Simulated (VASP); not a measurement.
# What PBE and r²SCAN cost for Na2Pd

The system is a crystal of composition Na2Pd. A run at the r²SCAN level (3 atoms, 9×9×9 k mesh) finished in 87 s in VASP, with 1 MPI rank on an Intel Xeon Platinum 8481C (Sapphire Rapids). Every run below took under five minutes.

Cell: 3 atoms, space group Fm-3m, edges of 4.116 Å, angles of 60°, 16.43 Å³ per atom. Single points, computed with VASP 6.6.1. Settings: a 9×9×9 k mesh; no spin polarisation. Hardware for each run: 1 MPI rank on an Intel Xeon Platinum 8481C (Sapphire Rapids).
- PBE (plane waves to 500 eV with PAW (Na_pv, Pd)): 16 s; no gap, pressure 27.9 GPa
- r²SCAN (plane waves to 550 eV with PAW (Na_pv, Pd)): 87 s; no gap, pressure 25.7 GPa

No ratio is drawn from the two times, since the runs differ in settings. The time of r²SCAN includes a first step with PBE, which took 16 s.

Each step of the r²SCAN run was launched with `mpirun -np 1 vasp_std > vasp.out`.

Times are wall-clock times, each measured once on a shared host, where other jobs can slow it. Results belong to these settings; their convergence is not shown here.
